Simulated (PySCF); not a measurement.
# GeSiH5SF at 5 levels of theory: results, times and hardware

GeSiH5SF (SMILES [F][GeH2][S][SiH3]) has 9 atoms, and is taken here as neutral and with spin multiplicity 1. An NMR calculation at the B3LYP/pcSseg-2 level (255 basis functions) needed 23 s in PySCF, on 1 thread of an Arm Neoverse V2. Every run below took under a minute.

Neighbour distances include: Ge–S 2.21 Å, Ge–F 1.75 Å, Si–S 2.16 Å, Ge–H 1.53 Å. NMR calculations, run with PySCF 2.14.0 (with in-house routines). Settings: pcSseg-2 (255 functions); density fitting. Each one ran with 1 thread of an Arm Neoverse V2.
- KT3: 28 s; mean H shielding 26.12 ppm, HOMO–LUMO gap 5.27 eV
- PBE: 28 s; mean H shielding 25.67 ppm, HOMO–LUMO gap 5.18 eV
- B3LYP: 23 s; mean H shielding 26.10 ppm, HOMO–LUMO gap 6.75 eV
- PBE0: 22 s; mean H shielding 25.95 ppm, HOMO–LUMO gap 7.22 eV
- WP04: 22 s; mean H shielding 26.89 ppm, HOMO–LUMO gap 6.40 eV

With matching settings and hardware, PBE0 took about 0.80 times as long as PBE. A ratio under one can come from fewer iterations or a quieter host.

Times are wall-clock times, each measured once on a shared host, where other jobs can slow it. Results belong to these settings; their convergence is not shown here.
